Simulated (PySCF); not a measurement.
# C14H11OP: results and run times by method

C14H11OP (SMILES O=P1(c2ccccc2)C=Cc2ccccc21) has 27 atoms, and is taken here as neutral and with spin multiplicity 1. An NMR calculation at the PBE0/pcSseg-2 level (737 basis functions) needed 64 s in PySCF, on 4 threads of an Arm Neoverse V2. Every run below took under five minutes.

Neighbour distances: P–O 1.50 Å, C–P 1.82 Å, C–C 1.34 to 1.47 Å, C–H 1.09 Å. NMR calculations, computed with PySCF 2.14.0 (with in-house routines). Settings: pcSseg-2 (737 functions); density fitting. Hardware for each run: 4 threads of an Arm Neoverse V2.

| Method | Mean C shielding (ppm) | Mean H shielding (ppm) | HOMO–LUMO gap (eV) | Wall time |
| --- | --- | --- | --- | --- |
| KT3 | 51.1 | 24.08 | 3.21 | 36 s |
| PBE0 | 41.8 | 23.67 | 4.97 | 64 s |

No cost ratio is given, since the runs differ in settings.

Each time is the wall time of a single run on a shared host, where other jobs can slow it. The results hold for the settings shown, and need not be converged.
